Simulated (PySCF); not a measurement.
How long does B3LYP take for CH5BFOP?

CH5BFOP (SMILES COB(F)P) has 10 atoms, and is taken here as neutral and with spin multiplicity 1. An NMR calculation at the B3LYP/pcSseg-2 level (257 basis functions) needed 27 s in PySCF, on 1 thread of an Arm Neoverse V1.

Neighbour distances include: B–P 1.93 Å, C–O 1.41 Å, B–F 1.34 Å, B–O 1.34 Å. NMR calculations, computed with PySCF 2.14.0 (with in-house routines). Settings: pcSseg-2 (257 functions); density fitting. Each run used 1 thread of an Arm Neoverse V1.

Method  Mean C shielding (ppm)  Mean H shielding (ppm)  HOMO–LUMO gap (eV)  Wall time
BLYP    121.8                   28.30                   5.46                36 s
PBE     126.2                   28.10                   5.50                34 s
B3LYP   126.9                   28.36                   7.13                27 s
PBE0    132.0                   28.23                   7.60                35 s
WP04    117.6                   28.75                   6.77                31 s

With matching settings and hardware, B3LYP took about 0.78 times as long as PBE. A ratio under one can come from fewer iterations or a quieter host. No ratio to PBE is drawn for PBE0 or WP04, because of possibly different loads on the hosts.

Times are wall-clock times, each measured once on a host shared with other jobs, which makes it rough. The results hold for the settings shown, and need not be converged.
